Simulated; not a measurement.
CH4SbSi at 2 levels of theory: results, times and hardware

CH4SbSi has 7 atoms, and is taken here as neutral and with spin multiplicity 2. A run at the r²SCAN-D4/def2-SVP level (78 basis functions) needed 5.1 s, on 1 thread of an Intel Xeon Platinum 8259CL (Cascade Lake). Every run below took under ten seconds.

Neighbour distances: C–Sb 2.01 Å, Si–C 1.84 Å, Si–H 1.50 Å, C–H 1.08 Å. No bond of normal length joins CH2SbSi, H and H, which come within 0.79 Å. Single points, computed with an electronic-structure code. Settings: unrestricted. Hardware for each run: 1 thread of an Intel Xeon Platinum 8259CL (Cascade Lake).

Method     Basis                    Energy (hartree)  Wall time  Notes
r²SCAN-D4  def2-SVP (78 functions)  −570.02753        5.1 s      no search from other starts; core potential
HF         STO-3G (45 functions)    −6576.54670       5.4 s

No cost ratio is given, since the runs differ in settings. ⟨S²⟩ of the unrestricted determinant reaches 1.81, against 0.75 for a pure spin state.

The r²SCAN-D4/def2-SVP run was launched with:
    dft run input.yaml --threads 1 --pin off --max-ram 2610MiB --events-out events.jsonl --progress --plain --runs-dir runs

Times are wall-clock times, each measured once on a shared host, where other jobs can slow it. The program was a development build of December 2026, and later builds may differ in speed. Unless noted, its times include a search for a lower state from other starts. Results belong to these settings; their convergence is not shown here.
